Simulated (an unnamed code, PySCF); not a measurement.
# C2H9AsSSi: results and run times by method

C2H9AsSSi (SMILES CS[SiH2][AsH]C) has 14 atoms, and is taken here as neutral and with spin multiplicity 1. A run at the B3LYP/pcseg-3 level (613 basis functions) needed 27 s in the unnamed code, on 4 threads of an Arm Neoverse V1.

Neighbour distances include: Si–As 2.34 Å, C–As 1.98 Å, Si–S 2.16 Å, C–S 1.82 Å. NMR calculation with field gradients, run with PySCF 2.14.0 (with in-house routines). Settings: pcSseg-1 (168 functions); density fitting; PBE0. Result: mean C shielding 179.9 ppm, mean H shielding 29.24 ppm, HOMO–LUMO gap 6.52 eV.

Another geometry was used too. Neighbour distances include: Si–As 2.33 Å, C–As 1.97 Å, Si–S 2.15 Å, C–S 1.82 Å. Single point, run with the unnamed code. Settings: pcseg-3 (613 functions). B3LYP took 27 s on 4 threads of an Arm Neoverse V1. Result: energy −3005.44437 hartree, HOMO–LUMO gap 5.70 eV.

The B3LYP/pcseg-3 run was launched with `dft run input.yaml --threads 4 --pin off --max-ram 10800MiB --backend cpu --events-out ev --progress --plain --runs-dir out`.

Times are wall-clock times, each measured once on a host shared with other jobs, which makes it rough. The times of the unnamed code are those of a development build of December 2026. Unless noted, its times include a search for a lower state from other starts. Results belong to these settings; their convergence is not shown here.
